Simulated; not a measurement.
# Timings for CaTiN2: PBE, HSE06 and more

The system is a crystal of composition CaTiN2. A run at the HSE06 level (8 atoms, 4×4×2 k mesh) finished in 44 s, on one NVIDIA H100 GPU and 2 threads of an AMD EPYC 7R13 (Zen 3). Every run below took under five minutes.

Cell: 8 atoms, space group Pmmn, edges of 3.637, 3.902 and 7.530 Å, angles of 90°, 13.36 Å³ per atom. Single points with forces and stress, run with an electronic-structure code. Settings: no spin polarisation.
- PBE (plane waves to 420 eV with PAW; 8×6×4 mesh; also bands on a path): 15 s on 2 threads of an AMD EPYC 7R13 (Zen 3); gap 0.77 eV, pressure 2.2 GPa, largest force 0.212 eV/Å
- r²SCAN (plane waves to 500 eV with PAW; 6×6×4 mesh): 14 s on 2 threads of an Arm Neoverse V2; gap 1.10 eV, pressure 0.0 GPa, largest force 0.003 eV/Å
- HSE06 (plane waves to 420 eV with PAW; 4×4×2 mesh; also bands on a path and fields on a grid): 44 s on one NVIDIA H100 GPU and 2 threads of an AMD EPYC 7R13 (Zen 3); gap 1.85 eV, pressure −1.3 GPa, largest force 0.380 eV/Å
- PBE0 (plane waves to 420 eV with PAW; 4×4×2 mesh; also bands on a path and fields on a grid): 62 s on one NVIDIA H100 GPU and 2 threads of an AMD EPYC 7R13 (Zen 3); gap 2.55 eV, pressure −1.3 GPa, largest force 0.397 eV/Å

No ratio to PBE is drawn for r²SCAN, HSE06 or PBE0, since the runs differ in hardware and settings.

Starting cell: 8 atoms, space group Pmmn, edges of 3.070, 4.500 and 6.583 Å, angles of 90°, 11.37 Å³ per atom. Relaxation of cell and atoms, run with an electronic-structure code. Settings: plane waves to 500 eV with PAW; an 8×6×4 k mesh; no spin polarisation. r²SCAN+rVV10 took 70 s on 4 threads of an Arm Neoverse V1. Result: relaxed volume 11.53 Å³/atom, gap 0.43 eV.

The r²SCAN+rVV10 run was launched with `dft run input.yaml --threads 4 --pin off --max-ram 4608MiB --backend cpu --events-out ev --progress --plain --runs-dir out`.

Times are wall-clock times, each measured once on a host shared with other jobs, which makes it rough. Other jobs may have used the GPU too. The times of the program are those of a development build of December 2026. Gaps are read on the k mesh, which can miss the band edges. The results hold for the settings shown, and need not be converged.
